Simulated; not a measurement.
# CH6AlClSi: results and run times by method

CH6AlClSi (SMILES C[SiH]([AlH2])Cl) has 10 atoms, and is taken here as neutral and with spin multiplicity 1. A run at the CCSD(T)/def2-TZVPP level (241 basis functions) finished in 7.4 min, on 2 threads of an Arm Neoverse V1. Every run below took under ten minutes.

Neighbour distances include: Si–Cl 2.08 Å, Al–Si 2.47 Å, Si–C 1.87 Å, Si–H 1.49 Å. Single points, run with an electronic-structure code. Hardware for each run: 2 threads of an Arm Neoverse V1.

| Method | Basis | Energy (hartree) | Correlation energy (hartree) | HOMO–LUMO gap (eV) | Dipole (D) | Wall time | Notes |
| --- | --- | --- | --- | --- | --- | --- | --- |
| LDA | def2-TZVPP (241 functions) | −1029.80384 | – | 3.09 | – | 2.2 s |  |
| BLYP-D4 | def2-TZVPP (241 functions) | −1033.90275 | – | 3.25 | – | 3.5 s |  |
| B97M-V | def2-TZVPP (241 functions) | −1033.67856 | – | 3.60 | – | 15 s |  |
| r²SCAN-D4 | def2-TZVPP (241 functions) | −1033.81165 | – | 3.74 | 1.81 | 8.5 s | also forces |
| HSE06-D4 | def2-TZVPP (241 functions) | −1033.46458 | – | 4.34 | – | 6.0 s |  |
| LC-ωPBE | def2-TZVPP (241 functions) | −1033.59959 | – | 9.69 | – | 4.4 s |  |
| PBE0-D4 | def2-TZVPP (241 functions) | −1033.48842 | – | 5.11 | – | 5.5 s |  |
| PBE-QIDH | def2-TZVPP (241 functions) | −1033.21931 | – | – | – | 9.0 s | 16 frozen orbitals |
| MP2 | def2-QZVPP (447 functions) | −1032.44872 | −0.61518 | – | – | 32 s | 16 frozen orbitals |
| RPA@PBE | def2-TZVPP (241 functions) | −1032.77964 | −1.02886 | – | – | 7.5 s | 16 frozen orbitals |
| CCSD(T) | def2-TZVPP (241 functions) | −1032.45689 | −0.65408 | – | – | 7.4 min | 16 frozen orbitals |

On like hardware and at like settings, PBE-QIDH/def2-TZVPP took about 4.1 times as long as LDA/def2-TZVPP, RPA@PBE/def2-TZVPP about 3.4 times and CCSD(T)/def2-TZVPP about 200 times. No ratio to LDA/def2-TZVPP is drawn for r²SCAN-D4/def2-TZVPP or MP2/def2-QZVPP, since the runs differ in settings.

The CCSD(T)/def2-TZVPP run was launched with `dft run in.yaml --threads 2 --pin off --events-out ev --progress --plain --max-ram 4352MiB`.

Times are wall-clock times, each measured once on a host shared with other jobs, which makes it rough. The program was a development build of December 2026, and later builds may differ in speed. Unless noted, its times include a search for a lower state from other starts. Results belong to these settings; their convergence is not shown here.
